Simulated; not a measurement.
# MoNCl3: results and run times by method

MoNCl3 has 5 atoms, and is taken here with a charge of −1 and with spin multiplicity 2. A run at the PBE0-D4/def2-TZVPD level (215 basis functions) finished in 29 s, on 4 threads of an Arm Neoverse V1, building on an earlier run.

Neighbour distances: Mo–Cl 2.27 Å, Mo–N 1.62 Å. Single points, computed with an electronic-structure code. Settings: def2-TZVPD (215 functions); unrestricted; no search from other starts; core potential; started from an earlier run. Each run used 4 threads of an Arm Neoverse V1.
- PBE-D4: 17 s; energy −1503.31772 hartree
- r²SCAN-D4: 56 s; energy −1503.82114 hartree
- PBE0-D4: 29 s; energy −1503.36822 hartree

No ratio to PBE-D4 is drawn for r²SCAN-D4 or PBE0-D4, because of a start from an earlier run. The highest filled level lies above zero in at least one run, where the extra charge is then held only by the finite basis.

The PBE0-D4 run was launched with `dft run in.yaml --threads 4 --pin off --events-out ev --progress --plain --max-ram 3916MiB`.

Times are wall-clock times, each measured once on a shared host, where other jobs can slow it. The times of the program are those of a development build of December 2026. The results hold for the settings shown, and need not be converged.
